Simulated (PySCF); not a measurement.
# C6H12GeO at 2 levels of theory: results, times and hardware

C6H12GeO (SMILES C[C](=O)[GeH]1[CH2]CC[CH2]1) has 20 atoms, and is taken here as neutral and with spin multiplicity 1. An NMR calculation at the PBE0/pcSseg-1 level (220 basis functions) finished in 2.1 min in PySCF, on 1 thread of an Intel Xeon at 2.5 GHz. Every run below took under five minutes.

Neighbour distances include: Ge–C 1.97 to 2.01 Å, C–O 1.21 Å, C–C 1.50 to 1.53 Å, Ge–H 1.55 Å. NMR calculations, computed with PySCF 2.14.0 (with in-house routines). Settings: pcSseg-1 (220 functions); density fitting. Hardware for each run: 1 thread of an Intel Xeon at 2.5 GHz.
- B97-2: 2.1 min; mean C shielding 121.7 ppm, mean H shielding 29.56 ppm, HOMO–LUMO gap 5.37 eV
- PBE0 (continuum solvent, tetrahydrofuran): 2.1 min; mean C shielding 120.4 ppm, mean H shielding 29.38 ppm, HOMO–LUMO gap 5.76 eV

No ratio is drawn from the two times, since the runs differ in settings.

Times are wall-clock times, each measured once on a shared host, where other jobs can slow it. Results belong to these settings; their convergence is not shown here.
